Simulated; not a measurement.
# How long does PBE0 take for B7P7H20?

B7P7H20 has 34 atoms, and is taken here with a charge of +1 and with spin multiplicity 2. A run at the PBE0-D4/def2-TZVP level (596 basis functions) finished in 20 s, on one NVIDIA H100 GPU and 2 threads of an AMD EPYC 7R13 (Zen 3).

Neighbour distances: B–P 1.94 to 1.97 Å, P–H 1.43 Å, B–H 1.22 to 1.23 Å. Single points, computed with an electronic-structure code. Settings: def2-TZVP (596 functions); unrestricted; no search from other starts; density fitting. Each one ran with one NVIDIA H100 GPU and 2 threads of an AMD EPYC 7R13 (Zen 3).
- PBE-D4 (started from an earlier run): 12 s; energy −2574.13618 hartree
- PBE0-D4: 20 s; energy −2574.39825 hartree

No cost ratio is given, since the runs differ in settings.

The PBE0-D4 run was launched with `dft run in.yaml --threads 2 --pin off --events-out ev --progress --plain --max-ram 32768MiB --backend cuda --devices 0, --max-vram 18GiB`.

Times are wall-clock times, each measured once on a host shared with other jobs, which makes it rough. Other jobs may have used the GPU too. The program was a development build of December 2026, and later builds may differ in speed. Results belong to these settings; their convergence is not shown here.
